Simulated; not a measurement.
# Timings for C2H3ClF2Zn: HF and r²SCAN

C2H3ClF2Zn (SMILES [F][Zn][CH2]C(F)Cl) has 9 atoms, and is taken here as neutral and with spin multiplicity 1. A run at the r²SCAN-D4/def2-SVP level (120 basis functions) needed 5.1 s, on 2 threads of an AMD EPYC 7R43 (Zen 3).

Neighbour distances include: Zn–F 1.72 Å, Zn–C 2.00 Å, C–Cl 1.78 Å, C–F 1.38 Å. Single points, run with an electronic-structure code. Hardware for each run: 2 threads of an AMD EPYC 7R43 (Zen 3).

| Method | Basis | Energy (hartree) | HOMO–LUMO gap (eV) | Wall time | Notes |
| --- | --- | --- | --- | --- | --- |
| r²SCAN-D4 | def2-SVP (120 functions) | −2516.52435 | 5.00 | 5.1 s | no search from other starts |
| HF | STO-3G (50 functions) | −2484.50001 | – | 5.7 s |  |

No ratio is drawn from the two times, since the runs differ in settings.

The r²SCAN-D4/def2-SVP run was launched with `dft run input.yaml --threads 2 --pin off --max-ram 4350MiB --events-out events.jsonl --progress --plain --runs-dir runs`.

Times are wall-clock times, each measured once on a host shared with other jobs, which makes it rough. The program was a development build of December 2026, and later builds may differ in speed. Unless noted, its times include a search for a lower state from other starts. The results hold for the settings shown, and need not be converged.
